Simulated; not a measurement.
# What HF and r²SCAN cost for CHNS

CHNS has 4 atoms, and is taken here with a charge of −1 and with spin multiplicity 2. A run at the r²SCAN-D4/def2-SVPD level (75 basis functions) took 2.0 s, on 1 thread of an Arm Neoverse V2.

Neighbour distances: C–S 1.62 Å, C–N 1.16 Å. No bond of normal length joins CNS and H, which come within 2.18 Å. Single points, run with an electronic-structure code. Settings: unrestricted. Each run used 1 thread of an Arm Neoverse V2.
- r²SCAN-D4 (def2-SVPD, 75 functions; no search from other starts): 2.0 s; energy −491.35637 hartree
- HF (STO-3G, 20 functions): 0.12 s; energy −484.64478 hartree

No cost ratio is given, since the runs differ in settings.

The r²SCAN-D4/def2-SVPD run was launched with `dft run input.yaml --threads 1 --pin off --max-ram 2610MiB --events-out events.jsonl --progress --plain --runs-dir runs`.

Each time is the wall time of a single run on a shared host, where other jobs can slow it. The program was a development build of December 2026, and later builds may differ in speed. Unless noted, its times include a search for a lower state from other starts. The results hold for the settings shown, and need not be converged.
